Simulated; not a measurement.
# The cost of calculations on C2H9InN

C2H9InN has 13 atoms, and is taken here with a charge of +1 and with spin multiplicity 1. A run at the r²SCAN-D4/def2-SVP level (113 basis functions) took 2.3 s, on 2 threads of an Arm Neoverse V1. Every run below took under ten seconds.

Neighbour distances: C–N 1.47 Å, N–H 1.02 to 1.15 Å, C–H 1.09 Å. No bond of normal length joins C2H8N, In and H, which come within 1.32 Å. Single points, computed with an electronic-structure code. Hardware for each run: 2 threads of an Arm Neoverse V1.

| Method | Basis | Energy (hartree) | Wall time | Notes |
| --- | --- | --- | --- | --- |
| r²SCAN-D4 | def2-SVP (113 functions) | −326.14829 | 2.3 s | no search from other starts; core potential |
| HF | STO-3G (51 functions) | −5816.42901 | 0.42 s |  |

No cost ratio is given, since the runs differ in settings.

The r²SCAN-D4/def2-SVP run was launched with `dft run input.yaml --threads 2 --pin off --max-ram 4350MiB --events-out events.jsonl --progress --plain --runs-dir runs`.

Each time is the wall time of a single run on a shared host, where other jobs can slow it. The program was a development build of December 2026, and later builds may differ in speed. Unless noted, its times include a search for a lower state from other starts. The results hold for the settings shown, and need not be converged.
